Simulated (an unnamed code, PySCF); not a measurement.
# C4H4O: results and run times by method

C4H4O (SMILES C#COC=C) has 9 atoms, and is taken here as neutral and with spin multiplicity 1. A run at the CCSD(T)/cc-pVDZ level (90 basis functions) finished in 23 s in the unnamed code, on 1 thread of an Arm Neoverse V2.

Neighbour distances: C–O 1.30 to 1.38 Å, C–C 1.20 to 1.32 Å, C–H 1.06 to 1.08 Å. Single points, run with the unnamed code. Settings: cc-pVDZ (90 functions). Hardware for each run: 1 thread of an Arm Neoverse V2.

| Method | Energy (hartree) | Correlation energy (hartree) | HOMO–LUMO gap (eV) | Wall time | Notes |
| --- | --- | --- | --- | --- | --- |
| BLYP | −229.85959 | – | 4.90 | 5.4 s |  |
| PBE | −229.65599 | – | 4.93 | 5.4 s |  |
| r²SCAN | −229.80583 | – | 5.38 | 11 s |  |
| HF | −228.55476 | – | 14.10 | 2.1 s |  |
| B3LYP | −229.93955 | – | 6.71 | 6.9 s |  |
| PBE0 | −229.66843 | – | 7.19 | 6.6 s |  |
| ωB97M-V | −229.84890 | – | 11.64 | 65 s |  |
| B2PLYP | −229.70489 | – | – | 10 s | 5 frozen orbitals |
| MP2 | −229.24786 | −0.69309 | – | 2.6 s | 5 frozen orbitals |
| RPA@PBE | −229.59247 | −1.07983 | – | 10 s | 5 frozen orbitals |
| CCSD(T) | −229.30965 | −0.75489 | – | 23 s | 5 frozen orbitals |

At the same numerical settings on the same kind of machine, ωB97M-V took about 12 times as long as PBE, MP2 about 0.49 times and RPA@PBE about 1.9 times. A ratio under one can come from fewer iterations or a quieter host. No ratio to PBE is drawn for r²SCAN, B2PLYP or CCSD(T), since the runs differ in settings. MP2 gives 92 % of the correlation energy of CCSD(T).

Neighbour distances: C–O 1.30 to 1.38 Å, C–C 1.20 to 1.32 Å, C–H 1.06 to 1.08 Å. Single point with forces, run with the unnamed code. Settings: STO-3G (29 functions); density fitting. CCSDT (no frozen orbitals) took 27 s on 1 thread of an Arm Neoverse V1. Result: energy −225.98481 hartree, correlation energy −0.35632 hartree.

Neighbour distances: C–O 1.30 to 1.38 Å, C–C 1.20 to 1.32 Å, C–H 1.06 to 1.08 Å. Single points with forces, computed with PySCF 2.14.0. Hardware for each run: 1 thread of an Arm Neoverse V1.

| Method | Basis | Energy (hartree) | HOMO–LUMO gap (eV) | Dipole (D) |
| --- | --- | --- | --- | --- |
| PBE | cc-pVDZ (90 functions) | −229.65599 | 4.93 | 1.07 |
| TPSS | def2-SVP (90 functions) | −229.79719 | 5.16 | 1.16 |
| HF | def2-SVP (90 functions) | −228.36490 | 14.10 | 1.48 |
| PBE0 | def2-SVP (90 functions) | −229.48579 | 7.21 | 1.25 |

Neighbour distances at the start: C–O 1.30 to 1.36 Å, C–C 1.20 to 1.32 Å, C–H 1.05 to 1.08 Å. Geometry optimisation, computed with the unnamed code. Settings: def2-TZVP (179 functions). PBE0-D4 took 19 s on one NVIDIA H100 GPU and 2 threads of an AMD EPYC 7R13 (Zen 3). Result: energy −229.74873 hartree, dipole 1.21 D.

A busy host probably lengthened the run of PBE0-D4.

The CCSD(T)/cc-pVDZ run was launched with `dft run in.yaml --threads 1 --pin off --max-ram 2610MiB --events-out events.jsonl --progress --plain --runs-dir runs`.

Times are wall-clock times, each measured once on a host shared with other jobs, which makes it rough. Other jobs may have used the GPU too. The unnamed code was a development build of December 2026, and later builds may differ in speed. Unless noted, its times include a search for a lower state from other starts. The results hold for the settings shown, and need not be converged.
